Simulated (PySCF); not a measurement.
C2H6CeO2 at 2 levels of theory: results, times and hardware

C2H6CeO2 has 11 atoms, and is taken here with a charge of +2 and with spin multiplicity 1. A run at the TPSS level (116 basis functions) needed 13 s in PySCF, on 2 threads of an Arm Neoverse V2, building on an earlier run.

Neighbour distances: Ce–O 1.93 Å, Ce–C 3.37 Å, C–O 1.45 Å, C–H 1.10 Å. Single points with forces, computed with PySCF 2.14.0. Settings: Ce lcecp-2-SVP with ECP46, O def2-SVP, C def2-SVP, H def2-SVP (116 functions); density fitting; started from an earlier run. Hardware for each run: 2 threads of an Arm Neoverse V2.

Method  Energy (hartree)  HOMO–LUMO gap (eV)  Wall time
TPSS    −268.14232        3.54                13 s
HF      −266.29334        11.74               3.4 s

No cost ratio is given, because of a start from an earlier run.

The TPSS run was launched with:
    OMP_NUM_THREADS=2 python run.py

Times are wall-clock times, each measured once on a host shared with other jobs, which makes it rough. Results belong to these settings; their convergence is not shown here.
